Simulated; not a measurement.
# What PBE and r²SCAN cost for IF3

The system is a crystal of composition IF3. A relaxation of cell and atoms at the r²SCAN level (16 atoms, 2×4×4 k mesh) needed 5.8 min, on 1 thread of a virtual AMD Turin (Zen 5).

Starting cell: 16 atoms, space group Pnma, edges of 9.124, 6.755 and 4.729 Å, angles of 90°, 18.22 Å³ per atom. Relaxations of cell and atoms, run with an electronic-structure code. Settings: no spin polarisation.

| Method | Basis | k mesh | Relaxed volume (Å³/atom) | Gap (eV) | Wall time | Hardware |
| --- | --- | --- | --- | --- | --- | --- |
| PBE | PAW, 420 eV | 4×4×6 | 19.64 | 2.29 | 24 min | 1 thread, Arm Neoverse V1 |
| r²SCAN | PAW, 500 eV | 2×4×4 | 17.32 | 2.69 | 5.8 min | 1 thread, virtual AMD Turin (Zen 5) |

No ratio is drawn from the two times, since the runs differ in hardware and settings.

The r²SCAN run was launched with `dft run input.yaml --threads 1 --pin off --max-ram 3072MiB --backend cpu --events-out ev --progress --plain --runs-dir out`.

Each time is the wall time of a single run on a host shared with other jobs, which makes it rough. The program was a development build of December 2026, and later builds may differ in speed. Gaps are read on the k mesh, which can miss the band edges. Results belong to these settings; their convergence is not shown here.
